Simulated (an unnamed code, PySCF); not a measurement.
# The cost of calculations on C3H8OP2

C3H8OP2 (SMILES CC(=O)P(C)P) has 14 atoms, and is taken here as neutral and with spin multiplicity 1. A run at the CCSD(T)/def2-SVP level (132 basis functions) needed 16 s in the unnamed code, on 4 threads of an Arm Neoverse V1.

Neighbour distances include: P–P 2.24 Å, C–P 1.86 to 1.90 Å, C–O 1.21 Å, C–C 1.52 Å. Single points, run with the unnamed code. Each one ran with 4 threads of an Arm Neoverse V1.
- MP2 (def2-TZVPP, 320 functions; 14 frozen orbitals): 7.8 s; energy −875.74155 hartree, correlation energy −1.04764 hartree
- CCSD(T) (def2-SVP, 132 functions; 14 frozen orbitals): 16 s; energy −875.17189 hartree, correlation energy −0.93937 hartree

No cost ratio is given, since the runs differ in settings.

Another geometry was used too. Neighbour distances include: P–P 2.18 Å, C–P 1.85 to 1.86 Å, C–O 1.20 Å, C–C 1.50 Å. NMR calculation with field gradients, computed with PySCF 2.14.0 (with in-house routines). Settings: pcSseg-1 (156 functions); density fitting; ωB97X-D. Result: mean C shielding 95.1 ppm, mean H shielding 29.88 ppm, HOMO–LUMO gap 9.12 eV.

Neighbour distances include: P–P 2.18 Å, C–P 1.85 to 1.86 Å, C–O 1.20 Å, C–C 1.50 Å. Single point, run with the unnamed code. Settings: def2-SVP (132 functions); no search from other starts. r²SCAN-D4 took 1.8 s on 4 threads of an Arm Neoverse V1. Result: energy −876.54129 hartree.

The CCSD(T)/def2-SVP run was launched with `dft run input.yaml --threads 4 --pin off --max-ram 7830MiB --events-out events.jsonl --progress --plain --runs-dir runs`.

Times are wall-clock times, each measured once on a host shared with other jobs, which makes it rough. The times of the unnamed code are those of a development build of December 2026. Unless noted, its times include a search for a lower state from other starts. The results hold for the settings shown, and need not be converged.
